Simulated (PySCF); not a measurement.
# GaBr2Cl: results and run times by method

The system is GaBr2Cl in a periodic box. A run at the G₀W₀@PBE0 level (4 atoms, 1×1×1 k mesh) took 1.9 min in PySCF, on 2 threads of an Arm Neoverse N1, building on an earlier run.

Cell: 4 atoms, edges of 11.000, 13.000 and 13.000 Å, angles of 90°. Single points, run with PySCF 2.14.0. Settings: Gaussian basis 6-31g* (all-electron); a 1×1×1 k mesh; no spin polarisation; integrals read from an earlier run. Each run used 2 threads of an Arm Neoverse N1.

| Method | Gap (eV) | Correlation energy (eV/atom) | Wall time | Notes |
| --- | --- | --- | --- | --- |
| RPA@PBE | – | −8.083 | 2.0 min | 32 frozen bands; time includes a second solve with a finite-size correction |
| G₀W₀@PBE0 | 10.49 | – | 1.9 min | 32 frozen bands |

No cost ratio is given, because of a start from an earlier run. The 10.49 eV of G₀W₀@PBE0 is a quasiparticle gap; its starting point has 6.57 eV.

The G₀W₀@PBE0 run was launched with `OMP_NUM_THREADS=2 python -u run.py > log`.

Times are wall-clock times, each measured once on a host shared with other jobs, which makes it rough. Gaps lie between the cell's highest filled and lowest empty level on the k mesh. The results hold for the settings shown, and need not be converged.
